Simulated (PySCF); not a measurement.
# What X3LYP and PBE0 cost for C6H14O

C6H14O (SMILES CC(C)C(C)CO) has 21 atoms, and is taken here as neutral and with spin multiplicity 1. An NMR calculation at the PBE0/pcSseg-1 level (189 basis functions) finished in 28 s in PySCF, on 1 thread of an Arm Neoverse V1.

Neighbour distances: C–O 1.41 Å, C–C 1.53 to 1.54 Å, O–H 0.96 Å, C–H 1.09 to 1.10 Å. NMR calculations, run with PySCF 2.14.0 (with in-house routines). Settings: pcSseg-1 (189 functions); density fitting. Each one ran with 1 thread of an Arm Neoverse V1.
- PBE0 (also field gradients): 28 s; mean C shielding 155.0 ppm, mean H shielding 30.34 ppm, HOMO–LUMO gap 9.05 eV
- X3LYP: 25 s; mean C shielding 148.9 ppm, mean H shielding 30.40 ppm, HOMO–LUMO gap 8.52 eV

No ratio is drawn from the two times, since the runs differ in settings.

Each time is the wall time of a single run on a shared host, where other jobs can slow it. The results hold for the settings shown, and need not be converged.
